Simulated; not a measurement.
# GeAsH2: results and run times by method

GeAsH2 has 4 atoms, and is taken here as neutral and with spin multiplicity 6, which need not be its ground state. A run at the CCSDTQ/cc-pVDZ level (64 basis functions) finished in 99 s, on one NVIDIA H100 GPU and 2 threads of an AMD EPYC 7R13 (Zen 3). Every run below took under five minutes.

Neighbour distances: Ge–As 2.54 Å, As–H 1.53 Å. Single points, run with an electronic-structure code.

| Method | Basis | Energy (hartree) | Correlation energy (hartree) | Wall time | Hardware | Notes |
| --- | --- | --- | --- | --- | --- | --- |
| PBE | cc-pVTZ (114 functions) | −4313.18035 | – | 9.0 s | 1 × NVIDIA H100 + 2 threads, AMD EPYC 7R13 (Zen 3) | unrestricted |
| r²SCAN | cc-pVTZ (114 functions) | −4313.81764 | – | 17 s | 1 × NVIDIA H100 + 2 threads, AMD EPYC 7R13 (Zen 3) | unrestricted |
| HF | cc-pVTZ (114 functions) | −4310.55486 | – | 13 s | 1 thread, AMD EPYC 7R13 (Zen 3) | unrestricted |
| B3LYP | cc-pVTZ (114 functions) | −4313.91493 | – | 17 s | 1 × NVIDIA H100 + 2 threads, AMD EPYC 7R13 (Zen 3) | unrestricted |
| PBE0 | cc-pVTZ (114 functions) | −4313.29992 | – | 17 s | 1 × NVIDIA H100 + 2 threads, AMD EPYC 7R13 (Zen 3) | unrestricted |
| ωB97M-V | cc-pVTZ (114 functions) | −4313.57619 | – | 9.5 s | 1 × NVIDIA H100 + 2 threads, AMD EPYC 7R13 (Zen 3) | unrestricted |
| B2PLYP | cc-pVTZ (114 functions) | −4312.99644 | – | 15 s | 1 × NVIDIA H100 + 2 threads, AMD EPYC 7R13 (Zen 3) | 28 frozen orbitals; unrestricted |
| RPA@PBE | cc-pVTZ (114 functions) | −4310.88602 | −0.39206 | 18 s | 1 × NVIDIA H100 + 2 threads, AMD EPYC 7R13 (Zen 3) | 28 frozen orbitals; unrestricted |
| CCSD(T) | cc-pVTZ (114 functions) | −4310.76579 | −0.21093 | 13 s | 1 × NVIDIA H100 + 2 threads, AMD EPYC 7R13 (Zen 3) | 28 frozen orbitals; unrestricted |
| CCSDT(Q) | cc-pVTZ (114 functions) | −4310.76800 | −0.21314 | 21 s | 1 × NVIDIA H100 + 2 threads, AMD EPYC 7R13 (Zen 3) | 28 frozen orbitals; unrestricted |
| CCSDTQ | cc-pVDZ (64 functions) | −4310.57529 | −0.17392 | 99 s | 1 × NVIDIA H100 + 2 threads, AMD EPYC 7R13 (Zen 3) | 28 frozen orbitals; restricted open-shell |

No ratio to PBE/cc-pVTZ is drawn for the higher levels, because of different settings or searches for a lower state. CCSDT(Q)/cc-pVTZ lies 2.21 millihartree below CCSD(T)/cc-pVTZ.

The CCSDTQ/cc-pVDZ run was launched with `dft run in.yaml --threads 2 --pin off --events-out ev --progress --plain --max-ram 15360MiB --backend cuda --devices 0, --max-vram 18GiB`.

Each time is the wall time of a single run on a shared host, where other jobs can slow it. Other jobs may have used the GPU too. The program was a development build of December 2026, and later builds may differ in speed. Unless noted, its times include a search for a lower state from other starts. The results hold for the settings shown, and need not be converged.
